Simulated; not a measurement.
# Timings for LiS: PBE, CCSD(T) and more

LiS has 2 atoms, and is taken here with a charge of +1 and with spin multiplicity 3, which need not be its ground state. A run at the CCSD(T)/def2-QZVPP level (105 basis functions) finished in 3.0 s, on 4 threads of an Arm Neoverse V1.

Neighbour distances: Li–S 2.45 Å. The geometry need not be a minimum. Single points, computed with an electronic-structure code.

| Method | Basis | Energy (hartree) | Correlation energy (hartree) | Wall time | Hardware | Notes |
| --- | --- | --- | --- | --- | --- | --- |
| LDA | cc-pVDZ (32 functions) | −403.88382 | – | 0.69 s | 1 thread, Arm Neoverse V1 | unrestricted |
| PBE | cc-pVDZ (32 functions) | −405.21726 | – | 1.4 s | 1 thread, Arm Neoverse V1 | unrestricted |
| r²SCAN | cc-pVDZ (32 functions) | −405.38514 | – | 3.9 s | 1 thread, Arm Neoverse V1 | unrestricted |
| HF | cc-pVDZ (32 functions) | −404.76023 | – | 0.27 s | 1 thread, Arm Neoverse V1 | unrestricted |
| B3LYP | cc-pVDZ (32 functions) | −405.44144 | – | 1.0 s | 1 thread, Arm Neoverse V1 | unrestricted |
| PBE0 | cc-pVDZ (32 functions) | −405.25933 | – | 0.96 s | 1 thread, Arm Neoverse V1 | unrestricted |
| ωB97M-V | cc-pVDZ (32 functions) | −405.39071 | – | 4.7 s | 1 thread, Arm Neoverse V1 | unrestricted |
| PBE-QIDH | cc-pVDZ (32 functions) | −405.15844 | – | 1.8 s | 1 thread, Arm Neoverse V1 | 6 frozen orbitals; unrestricted |
| MP2 | cc-pVDZ (32 functions) | −404.84566 | −0.08543 | 0.51 s | 1 thread, Arm Neoverse V1 | 6 frozen orbitals; unrestricted |
| RPA@PBE | cc-pVDZ (32 functions) | −404.92251 | −0.16810 | 2.7 s | 1 thread, Arm Neoverse V1 | 6 frozen orbitals; unrestricted |
| SC-NEVPT2(6,7) | cc-pVDZ (32 functions) | −404.85645 | – | 4.9 s | 1 thread, Arm Neoverse V1 | restricted open-shell |
| CCSD(T) | cc-pVDZ (32 functions) | −404.86645 | −0.10622 | 0.66 s | 1 thread, Arm Neoverse V1 | 6 frozen orbitals; unrestricted |
| CCSD(T) | def2-QZVPP (105 functions) | −404.93359 | −0.15481 | 3.0 s | 4 threads, Arm Neoverse V1 | 6 frozen orbitals; unrestricted |
| CCSDT(Q) | cc-pVDZ (32 functions) | −404.86691 | −0.10668 | 3.0 s | 1 thread, Arm Neoverse V1 | 6 frozen orbitals; unrestricted |
| full CI | cc-pVDZ (32 functions) | −404.86691 | – | 13 s | 1 thread, Arm Neoverse V1 | 6 frozen orbitals; restricted open-shell |

No ratio to PBE/cc-pVDZ is drawn for the higher levels, because of different hardware or settings or searches for a lower state. CCSDT(Q)/cc-pVDZ lies 0.46 millihartree below CCSD(T)/cc-pVDZ.

The CCSD(T)/def2-QZVPP run was launched with `dft run in.yaml --threads 4 --pin off --events-out ev --progress --plain --max-ram 9574MiB`.

Times are wall-clock times, each measured once on a shared host, where other jobs can slow it. The program was a development build of December 2026, and later builds may differ in speed. Unless noted, its times include a search for a lower state from other starts. The results hold for the settings shown, and need not be converged.
